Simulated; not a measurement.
# What HF and r²SCAN cost for C7H4BN

C7H4BN (SMILES C#CC1=C(C#N)C=CB1) has 13 atoms, and is taken here as neutral and with spin multiplicity 1. A run at the r²SCAN-D4/def2-SVP level (146 basis functions) took 5.4 s, on 2 threads of an Intel Xeon at 2.5 GHz (Skylake/Cascade Lake). Every run below took under ten seconds.

Neighbour distances include: C–N 1.15 Å, C–C 1.21 to 1.49 Å, B–C 1.56 to 1.60 Å, C–H 1.05 to 1.08 Å. Single points, run with an electronic-structure code. Hardware for each run: 2 threads of an Intel Xeon at 2.5 GHz (Skylake/Cascade Lake).

| Method | Basis | Energy (hartree) | HOMO–LUMO gap (eV) | Wall time | Notes |
| --- | --- | --- | --- | --- | --- |
| r²SCAN-D4 | def2-SVP (146 functions) | −348.13807 | 1.42 | 5.4 s | no search from other starts |
| HF | STO-3G (49 functions) | −342.09849 | – | 1.0 s |  |

No ratio is drawn from the two times, since the runs differ in settings.

The r²SCAN-D4/def2-SVP run was launched with `dft run input.yaml --threads 2 --pin off --max-ram 5220MiB --events-out events.jsonl --progress --plain --runs-dir runs`.

Times are wall-clock times, each measured once on a host shared with other jobs, which makes it rough. The times of the program are those of a development build of December 2026. Unless noted, its times include a search for a lower state from other starts. Results belong to these settings; their convergence is not shown here.
